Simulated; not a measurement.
# MnF3: results and run times by method

The system is a crystal of composition MnF3. A run at the HSE06 level (4 atoms, 6×6×6 k mesh) needed 70 s, on 2 threads of an Arm Neoverse V2, building on an earlier run. Every run below took under five minutes.

Cell: 4 atoms, space group Pm-3m, edges of 3.899 Å, angles of 90°, 14.82 Å³ per atom. Single points with forces, stress and populations, run with an electronic-structure code. Settings: plane waves to 420 eV with PAW. Each one ran with 2 threads of an Arm Neoverse V2.

| Method | k mesh | Gap (eV) | Pressure (GPa) | Net moment (μB) | Wall time | Notes |
| --- | --- | --- | --- | --- | --- | --- |
| PBE+U | 8×8×8 | none | −9.5 | – | 3.8 s | U = 3.9 eV on Mn; no spin polarisation |
| HSE06 | 6×6×6 | none | −5.1 | 4.00 | 70 s | spin-polarised; started from an earlier run; also fields on a grid |

No ratio is drawn from the two times, since the runs differ in settings.

Starting cell: 8 atoms, space group Pm-3m, edges of 5.540 Å, angles of 60°, 15.03 Å³ per atom. Relaxation of cell and atoms, computed with an electronic-structure code. Further output: DOS, Bader charges, populations and fields on a grid. Settings: plane waves to 500 eV with PAW; a 5×5×5 k mesh; spin-polarised; started from an earlier run. r²SCAN took 68 s on 2 threads of an Arm Neoverse V2. Result: relaxed volume 13.98 Å³/atom, gap 0.17 eV, net moment 8.00 μB.

The HSE06 run was launched with `dft run input.yaml --threads 2 --pin off --max-ram 2662MiB --backend cpu --events-out ev --progress --plain --runs-dir out`.

Times are wall-clock times, each measured once on a host shared with other jobs, which makes it rough. The times of the program are those of a development build of December 2026. With spin, its times can include a search for a lower state. Gaps are read on the k mesh, which can miss the band edges. Results belong to these settings; their convergence is not shown here.
